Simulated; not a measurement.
How long does r²SCAN take for BSi2SbH6?

BSi2SbH6 (SMILES B[SiH]=[Sb][SiH3]) has 10 atoms, and is taken here as neutral and with spin multiplicity 1. A run at the r²SCAN-D4/def2-SVP level (106 basis functions) finished in 1.6 s, on 2 threads of an Intel Xeon 6975P-C (Granite Rapids). Every run below took under ten seconds.

Neighbour distances: Si–Sb 2.44 to 2.53 Å, B–Si 1.91 Å, Si–H 1.46 to 1.47 Å, B–H 1.17 Å. Single points, computed with an electronic-structure code. Hardware for each run: 2 threads of an Intel Xeon 6975P-C (Granite Rapids).

Method     Basis                     Energy (hartree)  HOMO–LUMO gap (eV)  Wall time  Notes
r²SCAN-D4  def2-SVP (106 functions)  −847.45539        1.62                1.6 s      no search from other starts; core potential
HF         STO-3G (56 functions)     −6850.38786       –                   0.36 s

No ratio is drawn from the two times, since the runs differ in settings.

The r²SCAN-D4/def2-SVP run was launched with:
    dft run input.yaml --threads 2 --pin off --max-ram 4350MiB --events-out events.jsonl --progress --plain --runs-dir runs

Each time is the wall time of a single run on a host shared with other jobs, which makes it rough. The program was a development build of December 2026, and later builds may differ in speed. Unless noted, its times include a search for a lower state from other starts. The results hold for the settings shown, and need not be converged.
